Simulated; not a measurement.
# How long does PBE0 take for C24H20?

C24H20 has 44 atoms, and is taken here with a charge of −1 and with spin multiplicity 2. A run at the PBE0-D4/def2-TZVP level (864 basis functions) took 9.0 s, on one NVIDIA H100 GPU and 2 threads of an AMD EPYC 7R13 (Zen 3). Every run below took under a minute.

Neighbour distances: C–C 1.35 to 1.47 Å, C–H 1.10 to 1.11 Å. Single points, computed with an electronic-structure code. Settings: def2-TZVP (864 functions); unrestricted; no search from other starts; density fitting. Each one ran with one NVIDIA H100 GPU and 2 threads of an AMD EPYC 7R13 (Zen 3).

| Method | Energy (hartree) | Wall time | Notes |
| --- | --- | --- | --- |
| PBE-D4 | −925.78690 | 7.5 s | started from an earlier run |
| CAM-B3LYP-D4 | −926.42532 | 11 s | started from an earlier run |
| PBE0-D4 | −925.85424 | 9.0 s |  |

No ratio to PBE-D4 is drawn for CAM-B3LYP-D4 or PBE0-D4, because of different settings or a start from an earlier run. The highest filled level lies above zero in at least one run, where the extra charge is then held only by the finite basis.

Another geometry was used too. Neighbour distances: C–C 1.30 to 1.41 Å, C–H 1.06 Å. The geometry need not be a minimum. Single point, computed with an electronic-structure code. Settings: STO-3G (140 functions); restricted open-shell. r²SCAN-D3(BJ)-ATM took 7.0 s on one NVIDIA H100 GPU and 2 threads of an AMD EPYC 7R13 (Zen 3). Result: energy −914.65368 hartree.

The PBE0-D4/def2-TZVP run was launched with `dft run in.yaml --threads 2 --pin off --events-out ev --progress --plain --max-ram 22528MiB --backend cuda --devices 0, --max-vram 18GiB`.

Each time is the wall time of a single run on a host shared with other jobs, which makes it rough. Other jobs may have used the GPU too. The times of the program are those of a development build of December 2026. Unless noted, its times include a search for a lower state from other starts. The results hold for the settings shown, and need not be converged.
